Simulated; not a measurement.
# How long does CCSD(T) take for SiH3S2O?

SiH3S2O has 7 atoms, and is taken here with a charge of +1 and with spin multiplicity 1. A run at the CCSD(T)/def2-TZVPP level (199 basis functions) took 94 s, on 2 threads of an Arm Neoverse V1. Every run below took under five minutes.

Neighbour distances include: Si–S 2.04 to 2.06 Å, S–O 1.64 Å, S–H 1.36 Å, Si–H 1.47 Å. Single points, run with an electronic-structure code. Settings: def2-TZVPP (199 functions). Each run used 2 threads of an Arm Neoverse V1.

| Method | Energy (hartree) | Correlation energy (hartree) | HOMO–LUMO gap (eV) | Wall time | Notes |
| --- | --- | --- | --- | --- | --- |
| PBE-D4 | −1162.15431 | – | – | 3.2 s |  |
| r²SCAN-D4 | −1162.59476 | – | – | 7.0 s |  |
| B3LYP-D4 | −1162.77320 | – | – | 4.5 s |  |
| PBE0-D4 | −1162.23579 | – | 5.37 | 5.0 s |  |
| ωB97M-V | −1162.62295 | – | – | 15 s |  |
| CCSD(T) | −1161.18575 | −0.76319 | – | 94 s | 16 frozen orbitals |

On like hardware and at like settings, r²SCAN-D4 took about 2.2 times as long as PBE-D4, ωB97M-V about 4.5 times and CCSD(T) about 29 times.

The CCSD(T) run was launched with `dft run in.yaml --threads 2 --pin off --events-out ev --progress --plain --max-ram 4352MiB`.

Times are wall-clock times, each measured once on a host shared with other jobs, which makes it rough. The program was a development build of December 2026, and later builds may differ in speed. Unless noted, its times include a search for a lower state from other starts. Results belong to these settings; their convergence is not shown here.
